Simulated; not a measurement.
What PBE and RPA@PBE cost for Zn2Se3

Zn2Se3 has 5 atoms, and is taken here with a charge of −1 and with spin multiplicity 2. A run at the RPA@PBE/def2-TZVPD level (273 basis functions) needed 19 s, on 4 threads of an Arm Neoverse V2, building on an earlier run. Every run below took under a minute.

Neighbour distances: Zn–Se 2.30 to 2.53 Å, Zn–Zn 2.59 Å. Single points, computed with an electronic-structure code. Settings: def2-TZVPD (273 functions); unrestricted; no search from other starts; started from an earlier run. Hardware for each run: 4 threads of an Arm Neoverse V2.

Method     Energy (hartree)  Correlation energy (hartree)  Wall time  Notes
PBE-D4     −10762.09282      –                             12 s
r²SCAN-D4  −10763.64284      –                             56 s
LC-ωPBE    −10762.23027      –                             31 s
PBE0-D4    −10762.35620      –                             38 s       also forces
PBE-QIDH   −10760.84535      –                             42 s       45 frozen orbitals
MP2        −10756.99677      −1.61966                      23 s       45 frozen orbitals
RPA@PBE    −10757.44693      −2.22075                      19 s       45 frozen orbitals

No ratio to PBE-D4 is drawn for the higher levels, because of different settings or a start from an earlier run.

The RPA@PBE run was launched with:
    dft run in.yaml --threads 4 --pin off --events-out ev --progress --plain --max-ram 4787MiB

Times are wall-clock times, each measured once on a host shared with other jobs, which makes it rough. The program was a development build of December 2026, and later builds may differ in speed. The results hold for the settings shown, and need not be converged.
